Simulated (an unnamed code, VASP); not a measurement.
# The cost of calculations on RhPtZn2

The system is a crystal of composition RhPtZn2. A relaxation of cell and atoms at the r²SCAN level (4 atoms, 14×14×14 k mesh) needed 87 s in the unnamed code, on 1 thread of an Intel Xeon Platinum 8375C (Ice Lake).

Starting cell: 4 atoms, space group Fm-3m, edges of 4.303 Å, angles of 60°, 14.08 Å³ per atom. Relaxation of cell and atoms, run with the unnamed code. Settings: plane waves to 500 eV with PAW; a 14×14×14 k mesh; no spin polarisation. r²SCAN took 87 s on 1 thread of an Intel Xeon Platinum 8375C (Ice Lake). Result: relaxed volume 13.63 Å³/atom, no gap.

The cell is the same as at the start above. Single point, computed with VASP 6.6.1. Settings: plane waves to 500 eV with PAW (Pt, Rh_pv, Zn); a 6×6×6 k mesh; no spin polarisation; PBE, with 1 MPI rank on an Intel Xeon Platinum 8488C (Sapphire Rapids). Result: no gap, pressure 0.4 GPa.

The r²SCAN run was launched with `dft run input.yaml --threads 1 --pin off --max-ram 2560MiB --backend cpu --events-out ev --progress --plain --runs-dir out`.

Times are wall-clock times, each measured once on a shared host, where other jobs can slow it. The unnamed code was a development build of December 2026, and later builds may differ in speed. The results hold for the settings shown, and need not be converged.
